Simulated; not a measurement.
# The cost of calculations on La14NO24

The system is a supercell of composition La14NO24 with a charge of −1 per cell. A run at the HSE06 level (39 atoms, 1×1×1 shifted k mesh) took 2.0 min, on 8 threads of an Arm Neoverse V2, building on an earlier run. Every run below took under five minutes.

Cell: 39 atoms, edges of 7.881, 7.881 and 12.376 Å, angles of 90°, 90° and 120°, 17.07 Å³ per atom. Single points with forces, computed with an electronic-structure code. Settings: a 1×1×1 shifted k mesh; no spin polarisation. Hardware for each run: 8 threads of an Arm Neoverse V2.

| Method | Basis | Gap (eV) | Largest force (eV/Å) | Wall time | Notes |
| --- | --- | --- | --- | --- | --- |
| LDA | PAW (an earlier set), 420 eV | 1.51 | 0.943 | 13 s |  |
| PBE | PAW (an earlier set), 550 eV | 1.53 | 0.037 | 16 s |  |
| r²SCAN | PAW (an earlier set), 500 eV | 1.72 | 0.701 | 23 s |  |
| HSE06 | PAW (an earlier set), 420 eV | 2.80 | 1.691 | 2.0 min | started from an earlier run; also populations and analysis of states |

No ratio to PBE is drawn for r²SCAN or HSE06, since the runs differ in settings. From LDA to HSE06 the gap goes from 1.51 to 2.80 eV.

The HSE06 run was launched with `dft run input.yaml --threads 8 --pin off --max-ram 19783MiB --backend cpu --events-out ev --progress --plain --runs-dir out`.

Each time is the wall time of a single run on a shared host, where other jobs can slow it. The times of the program are those of a development build of December 2026. Gaps lie between the cell's highest filled and lowest empty level on the k mesh. The 1×1×1 mesh is coarse, and a denser one would cost more. The results hold for the settings shown, and need not be converged.
